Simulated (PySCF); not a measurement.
C2H4Cl2O: results and run times by method

C2H4Cl2O (SMILES OCC(Cl)Cl) has 9 atoms, and is taken here as neutral and with spin multiplicity 1. A TDDFT calculation at the PBE0/def2-SVPD level (149 basis functions) took 11 s in PySCF, on 1 thread of an Arm Neoverse V1.

Neighbour distances include: C–Cl 1.77 to 1.79 Å, C–O 1.39 Å, C–C 1.53 Å, O–H 0.97 Å. TDDFT calculations with polarisability, run with PySCF 2.14.0 (with in-house routines). Settings: density fitting. Each run used 1 thread of an Arm Neoverse V1.

Method  Basis                      Lowest singlet excitation (eV)  HOMO–LUMO gap (eV)  Wall time  Notes
revPBE  6-311G** (130 functions)   5.62                            5.50                11 s       3 singlets and 5 triplets; Tamm–Dancoff
PBE0    def2-SVPD (149 functions)  6.82                            8.24                11 s       6 singlets and 2 triplets

No cost ratio is given, since the runs differ in settings.

Each time is the wall time of a single run on a shared host, where other jobs can slow it. Results belong to these settings; their convergence is not shown here.
